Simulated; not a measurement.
# The cost of calculations on C6O6Ta

C6O6Ta has 13 atoms, and is taken here as neutral and with spin multiplicity 2. A run at the PBE0-D4/def2-SVP level (200 basis functions) finished in 16 s, on 4 threads of an Intel Xeon Platinum 8581C (Emerald Rapids). Every run below took under a minute.

Neighbour distances: Ta–C 2.13 Å, C–O 1.17 Å. Single points, run with an electronic-structure code. Settings: def2-SVP (200 functions); unrestricted; no search from other starts; core potential. Each run used 4 threads of an Intel Xeon Platinum 8581C (Emerald Rapids).
- PBE-D4 (started from an earlier run): 11 s; energy −735.90071 hartree
- r²SCAN-D4 (started from an earlier run): 25 s; energy −736.23638 hartree
- PBE0-D4: 16 s; energy −735.78498 hartree

No ratio to PBE-D4 is drawn for r²SCAN-D4 or PBE0-D4, because of different settings or a start from an earlier run.

The PBE0-D4 run was launched with `dft run in.yaml --threads 4 --pin off --events-out ev --progress --plain --max-ram 6963MiB`.

Each time is the wall time of a single run on a shared host, where other jobs can slow it. The program was a development build of December 2026, and later builds may differ in speed. The results hold for the settings shown, and need not be converged.
